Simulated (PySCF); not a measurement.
The cost of calculations on C5H7FGe

C5H7FGe (SMILES FC1=C[CH]([GeH3])C=C1) has 14 atoms, and is taken here as neutral and with spin multiplicity 1. An NMR calculation at the PBE0/pcSseg-1 level (178 basis functions) finished in 20 s in PySCF, on 1 thread of an Arm Neoverse V2.

Neighbour distances include: Ge–C 2.01 Å, C–F 1.33 Å, C–C 1.36 to 1.49 Å, Ge–H 1.54 Å. NMR calculations, run with PySCF 2.14.0 (with in-house routines). Settings: pcSseg-1 (178 functions); density fitting. Hardware for each run: 1 thread of an Arm Neoverse V2.

Method  Mean C shielding (ppm)  Mean H shielding (ppm)  HOMO–LUMO gap (eV)  Wall time  Notes
PBE     59.4                    26.11                   3.84                15 s       continuum solvent, chloroform
PBE0    63.1                    26.30                   5.74                20 s

No ratio is drawn from the two times, since the runs differ in settings.

Times are wall-clock times, each measured once on a host shared with other jobs, which makes it rough. The results hold for the settings shown, and need not be converged.
